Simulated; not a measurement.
How long does CCSD(T) take for C4F6?

C4F6 has 10 atoms, and is taken here with a charge of −1 and with spin multiplicity 2. A run at the CCSD(T)/def2-SVP level (140 basis functions) took 39 s, on 8 threads of an AMD EPYC 9R45 (Zen 5).

Neighbour distances: C–F 1.38 to 1.39 Å, C–C 1.43 to 1.54 Å. Single points, computed with an electronic-structure code. Settings: def2-SVP (140 functions); unrestricted. Hardware for each run: 8 threads of an AMD EPYC 9R45 (Zen 5).

Method   Energy (hartree)  Correlation energy (hartree)  Wall time  Notes
PBE      −750.10311        –                             0.54 s
SVWN5    −745.72562        –                             0.34 s
r²SCAN   −750.50117        –                             1.2 s
HF       −747.39956        –                             0.44 s
B3LYP    −750.82208        –                             0.76 s
PBE0-D4  −750.10811        –                             0.80 s
ωB97M-V  −750.64374        –                             2.5 s
B2PLYP   −750.22506        –                             1.1 s      10 frozen orbitals
MP2      −748.99563        −1.59607                      0.62 s     10 frozen orbitals
RPA@PBE  −749.64912        −2.34929                      0.98 s     10 frozen orbitals
CCSD(T)  −749.06562        −1.66606                      39 s       10 frozen orbitals

No ratio to PBE is drawn for the higher levels, because of different settings or searches for a lower state. MP2 gives 96 % of the correlation energy of CCSD(T).

The CCSD(T) run was launched with:
    dft run run.yaml --threads 8 --pin off --max-ram 17400MiB --events-out events.jsonl --progress --plain --runs-dir runs

Each time is the wall time of a single run on a host shared with other jobs, which makes it rough. The program was a development build of December 2026, and later builds may differ in speed. Unless noted, its times include a search for a lower state from other starts. Results belong to these settings; their convergence is not shown here.
